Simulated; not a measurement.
# C4H4BF3: results and run times by method

C4H4BF3 (SMILES C=C(C=CF)B(F)F) has 12 atoms, and is taken here as neutral and with spin multiplicity 1. A run at the CCSD(T)/def2-SVP level (132 basis functions) finished in 25 s, on 4 threads of an Arm Neoverse V2. Every run below took under a minute.

Neighbour distances include: C–F 1.34 Å, B–F 1.32 to 1.33 Å, C–C 1.34 to 1.47 Å, B–C 1.56 Å. Single points, computed with an electronic-structure code. Each one ran with 4 threads of an Arm Neoverse V2.
- MP2 (def2-TZVPP, 304 functions; 8 frozen orbitals): 6.6 s; energy −478.55741 hartree, correlation energy −1.46160 hartree
- CCSD(T) (def2-SVP, 132 functions; 8 frozen orbitals): 25 s; energy −477.74523 hartree, correlation energy −1.22383 hartree

No ratio is drawn from the two times, since the runs differ in settings.

Another geometry was used too. Neighbour distances include: C–F 1.34 Å, B–F 1.32 Å, C–C 1.33 to 1.46 Å, B–C 1.56 Å. Single point, run with an electronic-structure code. Settings: def2-SVP (132 functions); no search from other starts. r²SCAN-D4 took 1.4 s on 4 threads of an Arm Neoverse V2. Result: energy −478.69740 hartree.

The CCSD(T)/def2-SVP run was launched with `dft run input.yaml --threads 4 --pin off --max-ram 7830MiB --events-out events.jsonl --progress --plain --runs-dir runs`.

Times are wall-clock times, each measured once on a host shared with other jobs, which makes it rough. The times of the program are those of a development build of December 2026. Unless noted, its times include a search for a lower state from other starts. The results hold for the settings shown, and need not be converged.
